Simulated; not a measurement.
# What PBE and HSE06 cost for HgAs2O6

The system is a crystal of composition HgAs2O6. A run at the HSE06 level (9 atoms, 6×6×4 k mesh) finished in 4.2 min, on one NVIDIA H100 GPU and 2 threads of an AMD EPYC 7R13 (Zen 3). Every run below took under five minutes.

Cell: 9 atoms, space group P-31m, edges of 4.861, 4.861 and 4.997 Å, angles of 90°, 90° and 120°, 11.36 Å³ per atom. Single points with forces, stress and bands on a path, run with an electronic-structure code. Settings: no spin polarisation.
- PBE (plane waves to 420 eV with PAW; 6×6×6 mesh): 14 s on 2 threads of an AMD EPYC 7R13 (Zen 3); gap 1.05 eV, pressure 9.6 GPa, largest force 0.456 eV/Å
- r²SCAN (plane waves to 500 eV with PAW; 6×6×6 mesh): 16 s on 2 threads of an AMD EPYC 7R13 (Zen 3); gap 1.55 eV, pressure 1.4 GPa, largest force 0.043 eV/Å
- HSE06 (plane waves to 420 eV with PAW; 6×6×4 mesh): 4.2 min on one NVIDIA H100 GPU and 2 threads of an AMD EPYC 7R13 (Zen 3); gap 2.69 eV, pressure −0.7 GPa, largest force 0.351 eV/Å
- PBE0 (plane waves to 420 eV with PAW; 6×6×4 mesh): 2.6 min on one NVIDIA H100 GPU and 2 threads of an AMD EPYC 7R13 (Zen 3); gap 3.40 eV, pressure −0.8 GPa, largest force 0.350 eV/Å

No ratio to PBE is drawn for r²SCAN, HSE06 or PBE0, since the runs differ in hardware or settings.

Starting cell: 9 atoms, space group P-31m, edges of 4.941, 4.941 and 5.102 Å, angles of 90°, 90° and 120°, 11.98 Å³ per atom. Relaxations of cell and atoms, computed with an electronic-structure code. Settings: a 6×6×6 k mesh; no spin polarisation.
- PBE (plane waves to 420 eV with PAW): 38 s on 1 thread of an AMD EPYC 7R43 (Zen 3); relaxed volume 12.02 Å³/atom, gap 0.73 eV
- r²SCAN (plane waves to 500 eV with PAW): 4.0 min on 1 thread of an Arm Neoverse N1; relaxed volume 11.50 Å³/atom, gap 1.51 eV

No cost ratio is given, since the runs differ in hardware and settings.

The r²SCAN (relaxation) run was launched with `dft run input.yaml --threads 1 --pin off --max-ram 2560MiB --backend cpu --events-out ev --progress --plain --runs-dir out`.

Each time is the wall time of a single run on a shared host, where other jobs can slow it. Other jobs may have used the GPU too. The times of the program are those of a development build of December 2026. Gaps are read on the k mesh, which can miss the band edges. The results hold for the settings shown, and need not be converged.
